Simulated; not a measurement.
# How long does CCSD(T) take for CH3NO4Ti?

CH3NO4Ti has 10 atoms, and is taken here as neutral and with spin multiplicity 3, which need not be its ground state. A run at the CCSD(T)/def2-SVP level (130 basis functions) took 4.4 min, on 2 threads of an Intel Xeon Platinum 8488C (Sapphire Rapids). Every run below took under five minutes.

Neighbour distances include: Ti–O 1.77 to 1.99 Å, Ti–N 1.94 Å, C–O 1.17 Å, C–N 1.21 Å. Single points, run with an electronic-structure code. Settings: unrestricted. Each one ran with 2 threads of an Intel Xeon Platinum 8488C (Sapphire Rapids).
- MP2 (def2-TZVPP, 292 functions; 11 frozen orbitals): 3.7 min; energy −1243.87506 hartree, correlation energy −1.63756 hartree
- CCSD(T) (def2-SVP, 130 functions; 11 frozen orbitals): 4.4 min; energy −1242.95886 hartree, correlation energy −1.32676 hartree

No ratio is drawn from the two times, since the runs differ in settings.

Another geometry was used too. Neighbour distances include: Ti–O 1.71 to 1.72 Å, Ti–N 1.83 Å, C–O 1.12 Å, C–N 1.15 Å. The geometry need not be a minimum. Single point, run with an electronic-structure code. Settings: cc-pVDZ (142 functions); unrestricted. RPA@HSE06 (11 frozen orbitals) took 78 s on 4 threads of an Arm Neoverse V2. Result: energy −1243.74113 hartree, correlation energy −1.85504 hartree.

Another geometry was used too. Neighbour distances include: Ti–O 1.77 Å, Ti–N 1.90 Å, C–O 1.17 Å, C–N 1.20 Å. Single point, computed with an electronic-structure code. Settings: def2-SVPD (190 functions); unrestricted. PBE0 took 4.2 min on 2 threads of an Intel Xeon Platinum 8488C (Sapphire Rapids). Result: energy −1244.07598 hartree.

The CCSD(T)/def2-SVP run was launched with `dft run input.yaml --threads 2 --pin off --max-ram 6090MiB --events-out events.jsonl --progress --plain --runs-dir runs`.

Times are wall-clock times, each measured once on a shared host, where other jobs can slow it. The times of the program are those of a development build of December 2026. Unless noted, its times include a search for a lower state from other starts. Results belong to these settings; their convergence is not shown here.
